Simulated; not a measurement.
How long does r²SCAN take for CHFOSn?

CHFOSn (SMILES O=[CH][Sn][F]) has 5 atoms, and is taken here as neutral and with spin multiplicity 3, which need not be its ground state. A run at the r²SCAN-D4/def2-SVP level (73 basis functions) finished in 3.3 s, on 1 thread of an Intel Xeon Platinum 8375C (Ice Lake). Every run below took under ten seconds.

Neighbour distances: Sn–F 2.05 Å, Sn–C 2.29 Å, C–O 1.21 Å, C–H 1.10 Å. Single points, run with an electronic-structure code. Settings: unrestricted. Each one ran with 1 thread of an Intel Xeon Platinum 8375C (Ice Lake).

Method     Basis                    Energy (hartree)  Wall time  Notes
r²SCAN-D4  def2-SVP (73 functions)  −427.84384        3.3 s      no search from other starts; core potential
HF         STO-3G (43 functions)    −6173.05400       8.7 s

No cost ratio is given, since the runs differ in settings. ⟨S²⟩ of the unrestricted determinant reaches 2.27, against 2.00 for a pure spin state.

The r²SCAN-D4/def2-SVP run was launched with:
    dft run input.yaml --threads 1 --pin off --max-ram 2610MiB --events-out events.jsonl --progress --plain --runs-dir runs

Each time is the wall time of a single run on a host shared with other jobs, which makes it rough. The program was a development build of December 2026, and later builds may differ in speed. Unless noted, its times include a search for a lower state from other starts. Results belong to these settings; their convergence is not shown here.
